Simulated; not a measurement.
# The cost of calculations on C4H6FNS

C4H6FNS (SMILES FC1CCNC1=S) has 13 atoms, and is taken here as neutral and with spin multiplicity 1. A run at the CCSD(T)/def2-SVP level (132 basis functions) finished in 22 s, on 4 threads of an Arm Neoverse V1. Every run below took under a minute.

Neighbour distances include: C–S 1.64 Å, C–F 1.37 Å, C–N 1.35 to 1.46 Å, C–C 1.53 to 1.54 Å. Single points, run with an electronic-structure code. Hardware for each run: 4 threads of an Arm Neoverse V1.

| Method | Basis | Energy (hartree) | Correlation energy (hartree) | Wall time | Notes |
| --- | --- | --- | --- | --- | --- |
| MP2 | def2-TZVPP (312 functions) | −707.78698 | −1.27623 | 8.1 s | 11 frozen orbitals |
| CCSD(T) | def2-SVP (132 functions) | −707.11617 | −1.10180 | 22 s | 11 frozen orbitals |

No cost ratio is given, since the runs differ in settings.

Another geometry was used too. Neighbour distances include: C–S 1.63 Å, C–F 1.37 Å, C–N 1.34 to 1.44 Å, C–C 1.52 to 1.53 Å. Single point, run with an electronic-structure code. Settings: def2-SVP (132 functions); no search from other starts. r²SCAN-D4 took 2.1 s on 4 threads of an Arm Neoverse V1. Result: energy −708.27563 hartree.

The CCSD(T)/def2-SVP run was launched with `dft run input.yaml --threads 4 --pin off --max-ram 7830MiB --events-out events.jsonl --progress --plain --runs-dir runs`.

Times are wall-clock times, each measured once on a shared host, where other jobs can slow it. The program was a development build of December 2026, and later builds may differ in speed. Unless noted, its times include a search for a lower state from other starts. The results hold for the settings shown, and need not be converged.
